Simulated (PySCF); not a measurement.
# The cost of calculations on C5H3N3O

C5H3N3O (SMILES C#Cc1nc(N=C)no1) has 12 atoms, and is taken here as neutral and with spin multiplicity 1. A run at the B3LYP/def2-SVP level (141 basis functions) took 6.4 s in PySCF, on 1 thread of an Arm Neoverse V2. Every run below took under a minute.

Neighbour distances include: N–O 1.35 Å, C–O 1.34 Å, C–N 1.25 to 1.37 Å, C–C 1.20 to 1.41 Å. NMR calculation, run with PySCF 2.14.0 (with in-house routines). Settings: pcSseg-1 (168 functions); density fitting; continuum solvent, tetrahydrofuran. WP04 took 17 s on 1 thread of an Arm Neoverse V2. Result: mean C shielding 37.3 ppm, mean H shielding 25.38 ppm, HOMO–LUMO gap 4.63 eV.

The geometry is the same as above. Single point, computed with PySCF 2.14.0 (with in-house routines). Settings: def2-SVP (141 functions); density fitting; continuum solvent, tetrahydrofuran. B3LYP took 6.4 s on 1 thread of an Arm Neoverse V2. Result: energy −431.34715 hartree, HOMO–LUMO gap 5.20 eV, dipole 3.64 D.

Times are wall-clock times, each measured once on a host shared with other jobs, which makes it rough. The results hold for the settings shown, and need not be converged.
